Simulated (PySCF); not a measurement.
# Timings for C3N3NdS3: PBE and TPSSh

C3N3NdS3 has 10 atoms, and is taken here as neutral and with spin multiplicity 1. A run at the TPSSh level (171 basis functions) took 37 s in PySCF, on 4 threads of an AMD EPYC (Zen 3), building on an earlier run. Every run below took under a minute.

Neighbour distances: Nd–N 2.25 Å, Nd–C 3.45 Å, C–S 1.58 Å, C–N 1.20 Å. Single points with forces, run with PySCF 2.14.0. Settings: Nd lcecp-1-SVP with ECP49, N def2-SVP, C def2-SVP, S def2-SVP (171 functions); density fitting; 3 f electrons in the core, outside the multiplicity; started from an earlier run. Each run used 4 threads of an AMD EPYC (Zen 3).
- PBE: 28 s; energy −1505.86878 hartree, HOMO–LUMO gap 2.56 eV
- TPSSh: 37 s; energy −1506.73603 hartree, HOMO–LUMO gap 3.51 eV

No cost ratio is given, because of a start from an earlier run.

The TPSSh run was launched with `OMP_NUM_THREADS=4 python run.py`.

Each time is the wall time of a single run on a host shared with other jobs, which makes it rough. Results belong to these settings; their convergence is not shown here.
